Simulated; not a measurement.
# How long does B3LYP take for BNH4BrCl?

BNH4BrCl has 8 atoms, and is taken here as neutral and with spin multiplicity 1. A geometry optimisation at the B3LYP/def2-mTZVP level (108 basis functions) needed 23 s, on 4 threads of an Arm Neoverse V1. Every run below took under a minute.

Neighbour distances at the start: B–Br 2.01 Å, B–Cl 1.75 Å, N–H 1.01 to 1.03 Å, B–H 1.18 Å. No bond of normal length joins BHBrCl and NH3, which come within 2.73 Å. Geometry optimisation, run with an electronic-structure code. Settings: def2-mTZVP (108 functions). B3LYP took 23 s on 4 threads of an Arm Neoverse V1. Result: energy −3116.55020 hartree, dipole 6.52 D.

Neighbour distances at the start: B–Br 2.01 Å, B–Cl 1.75 Å, N–H 1.02 to 1.04 Å, B–H 1.21 Å. No bond of normal length joins BHBrCl and NH3, which come within 2.73 Å. Geometry optimisation, run with an electronic-structure code. Settings: def2-SVP (98 functions). PBE-D4 took 31 s on 2 threads of an Arm Neoverse V2. Result: energy −3115.27023 hartree, dipole 6.28 D.

The B3LYP/def2-mTZVP run was launched with `dft run input.yaml --threads 4 --pin off --max-ram 5120MiB --backend cpu --events-out ev --progress --plain --runs-dir out`.

Each time is the wall time of a single run on a host shared with other jobs, which makes it rough. The program was a development build of December 2026, and later builds may differ in speed. Unless noted, its times include a search for a lower state from other starts. The results hold for the settings shown, and need not be converged.
